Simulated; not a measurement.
# Timings for ZrNH6O3F: PBE and B3LYP

ZrNH6O3F has 12 atoms, and is taken here as neutral and with spin multiplicity 1. A geometry optimisation at the B3LYP/def2-SVP level (131 basis functions) finished in 2.1 min, on 4 threads of an Arm Neoverse V1. Every run below took under five minutes.

Neighbour distances at the start include: Zr–O 1.93 to 1.95 Å, Zr–N 2.17 Å, F–H 0.93 Å, O–H 0.96 to 0.97 Å. No bond of normal length joins ZrNH5O3 and HF, which come within 2.18 Å. Geometry optimisation, computed with an electronic-structure code. Settings: def2-SVP (131 functions); core potential. B3LYP took 2.1 min on 4 threads of an Arm Neoverse V1. Result: energy −430.96057 hartree, dipole 2.17 D.

Neighbour distances at the start include: Zr–O 1.93 Å, Zr–N 2.18 Å, F–H 0.94 Å, O–H 0.97 Å. No bond of normal length joins ZrNH5O3 and HF, which come within 2.24 Å. Geometry optimisation, run with an electronic-structure code. Settings: def2-SVP (131 functions); core potential. PBE took 61 s on 4 threads of an Arm Neoverse V1. Result: energy −430.55418 hartree, dipole 1.98 D.

The B3LYP run was launched with `dft run input.yaml --threads 4 --pin off --max-ram 5120MiB --backend cpu --events-out ev --progress --plain --runs-dir out`.

Each time is the wall time of a single run on a shared host, where other jobs can slow it. The times of the program are those of a development build of December 2026. Unless noted, its times include a search for a lower state from other starts. Results belong to these settings; their convergence is not shown here.
